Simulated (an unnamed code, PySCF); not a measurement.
# How long does CCSD(T) take for CH9B4N3?

CH9B4N3 (SMILES BN1BNB(C)NB1) has 17 atoms, and is taken here as neutral and with spin multiplicity 1. A run at the CCSD(T)/def2-SVP level (157 basis functions) took 49 s in the unnamed code, on 4 threads of an Arm Neoverse V1.

Neighbour distances include: B–N 1.42 to 1.46 Å, B–C 1.58 Å, N–H 1.01 Å, C–H 1.10 to 1.11 Å. Single points, computed with the unnamed code. Each one ran with 4 threads of an Arm Neoverse V1.
- MP2 (def2-TZVPP, 374 functions; 8 frozen orbitals): 13 s; energy −306.77569 hartree, correlation energy −1.17187 hartree
- CCSD(T) (def2-SVP, 157 functions; 8 frozen orbitals): 49 s; energy −306.32898 hartree, correlation energy −1.05986 hartree

No ratio is drawn from the two times, since the runs differ in settings.

Another geometry was used too. Neighbour distances include: B–N 1.41 to 1.44 Å, B–C 1.59 Å, N–H 1.01 Å, C–H 1.09 Å. NMR calculation with field gradients, computed with PySCF 2.14.0 (with in-house routines). Settings: pcSseg-1 (181 functions); density fitting; PBE0. Result: mean C shielding 184.6 ppm, mean H shielding 27.78 ppm, HOMO–LUMO gap 7.65 eV.

Another geometry was used too. Neighbour distances include: B–N 1.41 to 1.45 Å, B–C 1.59 Å, N–H 1.01 Å, C–H 1.09 Å. Single point, computed with the unnamed code. Settings: def2-SVP (157 functions); no search from other starts. r²SCAN-D4 took 2.2 s on 4 threads of an Arm Neoverse V1. Result: energy −307.03988 hartree.

The CCSD(T)/def2-SVP run was launched with `dft run input.yaml --threads 4 --pin off --max-ram 7830MiB --events-out events.jsonl --progress --plain --runs-dir runs`.

Each time is the wall time of a single run on a shared host, where other jobs can slow it. The unnamed code was a development build of December 2026, and later builds may differ in speed. Unless noted, its times include a search for a lower state from other starts. Results belong to these settings; their convergence is not shown here.
